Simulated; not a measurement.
# How long does B3LYP take for AlH3O2Cl?

AlH3O2Cl has 7 atoms, and is taken here as neutral and with spin multiplicity 2. A geometry optimisation at the B3LYP/def2-SVP level (79 basis functions) finished in 19 s, on 2 threads of an Intel Xeon 6975P-C (Granite Rapids).

Neighbour distances at the start: Al–O 1.72 Å, Cl–H 1.34 Å, O–H 0.96 Å. No bond of normal length joins AlH2O2 and HCl, which come within 3.18 Å. Geometry optimisation, run with an electronic-structure code. Settings: def2-SVP (79 functions); unrestricted. B3LYP took 19 s on 2 threads of an Intel Xeon 6975P-C (Granite Rapids). Result: energy −854.64785 hartree, dipole 2.33 D.

Neighbour distances at the start: Al–O 1.72 to 1.73 Å, Cl–H 1.36 Å, O–H 0.98 Å. No bond of normal length joins AlH2O2 and HCl, which come within 2.40 Å. Geometry optimisation, run with an electronic-structure code. Settings: def2-SVP (79 functions); unrestricted. BLYP-D4 took 48 s on 2 threads of an Arm Neoverse V2. Result: energy −854.61937 hartree, dipole 3.43 D.

The B3LYP run was launched with `dft run input.yaml --threads 2 --pin off --max-ram 3072MiB --backend cpu --events-out ev --progress --plain --runs-dir out`.

Times are wall-clock times, each measured once on a host shared with other jobs, which makes it rough. The program was a development build of December 2026, and later builds may differ in speed. Unless noted, its times include a search for a lower state from other starts. Results belong to these settings; their convergence is not shown here.
